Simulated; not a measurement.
C3H3BrN2S: results and run times by method

C3H3BrN2S (SMILES Sn1cncc1Br) has 10 atoms, and is taken here as neutral and with spin multiplicity 1. A run at the CCSD(T)/def2-SVP level (135 basis functions) took 69 s, on 2 threads of an Intel Xeon at 2.5 GHz (Skylake/Cascade Lake). Every run below took under five minutes.

Neighbour distances include: C–Br 1.85 Å, N–S 1.70 Å, C–N 1.30 to 1.39 Å, C–C 1.37 Å. Single points, computed with an electronic-structure code. Hardware for each run: 2 threads of an Intel Xeon at 2.5 GHz (Skylake/Cascade Lake).

Method   Basis                       Energy (hartree)  Correlation energy (hartree)  Wall time  Notes
MP2      def2-TZVPP (287 functions)  −3195.56787       −1.32287                      36 s       19 frozen orbitals
CCSD(T)  def2-SVP (135 functions)    −3194.68206       −1.14582                      69 s       19 frozen orbitals

No ratio is drawn from the two times, since the runs differ in settings.

Another geometry was used too. Neighbour distances include: C–Br 1.87 Å, N–S 1.72 Å, C–N 1.30 to 1.38 Å, C–C 1.37 Å. Single point, run with an electronic-structure code. Settings: def2-SVP (135 functions); no search from other starts. r²SCAN-D4 took 6.3 s on 2 threads of an Intel Xeon at 2.5 GHz (Skylake/Cascade Lake). Result: energy −3197.17376 hartree, HOMO–LUMO gap 4.23 eV.

The CCSD(T)/def2-SVP run was launched with:
    dft run input.yaml --threads 2 --pin off --max-ram 5220MiB --events-out events.jsonl --progress --plain --runs-dir runs

Each time is the wall time of a single run on a shared host, where other jobs can slow it. The program was a development build of December 2026, and later builds may differ in speed. Unless noted, its times include a search for a lower state from other starts. Results belong to these settings; their convergence is not shown here.
